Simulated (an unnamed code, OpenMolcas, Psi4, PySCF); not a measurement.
# How long does CCSD(T) take for C3H4?

C3H4 has 7 atoms, and is taken here with a charge of +1 and with spin multiplicity 2. A run at the CCSD(T)/aug-cc-pVDZ level (105 basis functions) took 74 s in the unnamed code, on 1 thread of an Arm Neoverse V1.

Neighbour distances: C–C 1.29 to 1.50 Å, C–H 1.08 to 1.09 Å. Single points, run with the unnamed code. Settings: aug-cc-pVDZ (105 functions); unrestricted. Hardware for each run: 1 thread of an Arm Neoverse V1.

| Method | Energy (hartree) | Correlation energy (hartree) | Wall time | Notes |
| --- | --- | --- | --- | --- |
| PBE | −116.11451 | – | 9.0 s |  |
| SVWN5 | −115.16139 | – | 5.4 s |  |
| r²SCAN | −116.20113 | – | 18 s |  |
| HF | −115.52350 | – | 3.6 s |  |
| B3LYP | −116.27318 | – | 12 s |  |
| PBE0 | −116.12945 | – | 12 s |  |
| ωB97M-V | −116.21102 | – | 81 s |  |
| B2PLYP | −116.13728 | – | 14 s | 3 frozen orbitals |
| MP2 | −115.87981 | −0.35631 | 3.9 s | 3 frozen orbitals |
| RPA@PBE | −116.11622 | −0.62195 | 15 s | 3 frozen orbitals |
| CCSD(T) | −115.93253 | −0.40903 | 74 s | 3 frozen orbitals |

No ratio to PBE is drawn for the higher levels, because of different settings or searches for a lower state. MP2 gives 87 % of the correlation energy of CCSD(T).

The geometry is the same as above. Single points, run with Psi4 1.11. Settings: aug-cc-pVDZ (105 functions); unrestricted.

| Method | Energy (hartree) | Correlation energy (hartree) | Notes |
| --- | --- | --- | --- |
| PBE | −116.11451 | – |  |
| r²SCAN | −116.20113 | – |  |
| HF | −115.52350 | – | also forces |
| ωB97M-V | −116.21102 | – |  |
| DSD-PBEP86 | −116.00609 | – | 3 frozen orbitals; density fitting for correlation |
| MP2 | −115.87981 | −0.35631 | 3 frozen orbitals |
| MP3 | −115.91190 | −0.38839 | 3 frozen orbitals |
| CCSD | −115.91794 | −0.39443 | 3 frozen orbitals |

MP2 gives 90 % of the correlation energy of CCSD.

The geometry is the same as above. Single points, computed with PySCF 2.14.0. Settings: aug-cc-pVDZ (105 functions); unrestricted. Hardware for each run: 1 thread of an Arm Neoverse V1.

| Method | Energy (hartree) | Correlation energy (hartree) | Notes |
| --- | --- | --- | --- |
| PBE | −116.11451 | – |  |
| r²SCAN | −116.20112 | – |  |
| B3LYP | −116.27318 | – |  |
| B2PLYP | −116.13728 | – | 3 frozen orbitals |
| CCSD(T) | −115.93253 | −0.40903 | 3 frozen orbitals |

The geometry is the same as above. Single points, run with OpenMolcas 26.06. Settings: aug-cc-pVDZ (105 functions); unrestricted. Hardware for each run: 1 thread of an Arm Neoverse V1.

| Method | Energy (hartree) |
| --- | --- |
| PBE | −116.11451 |
| r²SCAN | −116.20112 |
| HF | −115.52350 |
| B3LYP | −116.27318 |

The CCSD(T) (unnamed code) run was launched with `dft run molecule.yaml --threads 1 --pin off --max-ram 3480MiB --events-out events.jsonl --progress --plain --runs-dir runs`.

Times are wall-clock times, each measured once on a shared host, where other jobs can slow it. The times of the unnamed code are those of a development build of December 2026. Unless noted, its times include a search for a lower state from other starts. Results belong to these settings; their convergence is not shown here.
